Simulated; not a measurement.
# The cost of calculations on C3HFNa

C3HFNa has 6 atoms, and is taken here as neutral and with spin multiplicity 2. A run at the r²SCAN-D4/def2-SVP level (76 basis functions) needed 2.7 s, on 2 threads of an Arm Neoverse V2. Every run below took under ten seconds.

Neighbour distances include: Na–F 2.03 Å, Na–C 2.19 to 2.31 Å, C–F 1.48 Å, C–C 1.36 to 1.49 Å. Single points, computed with an electronic-structure code. Settings: unrestricted. Each run used 2 threads of an Arm Neoverse V2.
- r²SCAN-D4 (def2-SVP, 76 functions; no search from other starts): 2.7 s; energy −376.52940 hartree
- HF (STO-3G, 30 functions): 0.22 s; energy −370.50546 hartree

No ratio is drawn from the two times, since the runs differ in settings.

The r²SCAN-D4/def2-SVP run was launched with `dft run input.yaml --threads 2 --pin off --max-ram 4350MiB --events-out events.jsonl --progress --plain --runs-dir runs`.

Times are wall-clock times, each measured once on a shared host, where other jobs can slow it. The times of the program are those of a development build of December 2026. Unless noted, its times include a search for a lower state from other starts. The results hold for the settings shown, and need not be converged.
